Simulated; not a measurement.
Nb5Ga8N12 at 2 levels of theory: results, times and hardware

The system is an interface cell of composition Nb5Ga8N12. A run at the r²SCAN level (25 atoms, 12×12×1 k mesh) needed 77 s, on 4 threads of an Intel Xeon at 2.7 GHz.

Cell: 25 atoms, edges of 3.190, 3.190 and 32.711 Å, angles of 90°, 90° and 120°. Single points with DOS, computed with an electronic-structure code. Settings: a 12×12×1 k mesh; no spin polarisation. Each one ran with 4 threads of an Intel Xeon at 2.7 GHz.

Method  Basis        Gap (eV)  Wall time
PBE     PAW, 420 eV  none      38 s
r²SCAN  PAW, 500 eV  none      77 s

No cost ratio is given, since the runs differ in settings.

The r²SCAN run was launched with:
    dft run input.yaml --threads 4 --pin off --max-ram 11776MiB --backend cpu --events-out ev --progress --plain --runs-dir out

Times are wall-clock times, each measured once on a host shared with other jobs, which makes it rough. The times of the program are those of a development build of December 2026. The results hold for the settings shown, and need not be converged.
